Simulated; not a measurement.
# C5H4F3NS: results and run times by method

C5H4F3NS (SMILES Nc1cc(C(F)(F)F)cs1) has 14 atoms, and is taken here as neutral and with spin multiplicity 1. A run at the CCSD(T)/def2-SVP level (164 basis functions) needed 2.9 min, on 2 threads of an Arm Neoverse V1.

Neighbour distances include: C–S 1.74 to 1.75 Å, C–F 1.34 to 1.35 Å, C–N 1.38 Å, C–C 1.37 to 1.50 Å. Single points, run with an electronic-structure code. Each one ran with 2 threads of an Arm Neoverse V1.

| Method | Basis | Energy (hartree) | Correlation energy (hartree) | Wall time | Notes |
| --- | --- | --- | --- | --- | --- |
| MP2 | def2-TZVPP (377 functions) | −944.10470 | −1.90924 | 33 s | 14 frozen orbitals |
| CCSD(T) | def2-SVP (164 functions) | −942.99280 | −1.58864 | 2.9 min | 14 frozen orbitals |

No ratio is drawn from the two times, since the runs differ in settings.

Another geometry was used too. Neighbour distances include: C–S 1.72 to 1.74 Å, C–F 1.34 to 1.35 Å, C–N 1.37 Å, C–C 1.36 to 1.49 Å. Single point, computed with an electronic-structure code. Settings: def2-SVP (164 functions); no search from other starts. r²SCAN-D4 took 5.1 s on 2 threads of an Arm Neoverse V1. Result: energy −944.59387 hartree, HOMO–LUMO gap 4.12 eV.

The CCSD(T)/def2-SVP run was launched with `dft run input.yaml --threads 2 --pin off --max-ram 5220MiB --events-out events.jsonl --progress --plain --runs-dir runs`.

Each time is the wall time of a single run on a shared host, where other jobs can slow it. The program was a development build of December 2026, and later builds may differ in speed. Unless noted, its times include a search for a lower state from other starts. Results belong to these settings; their convergence is not shown here.
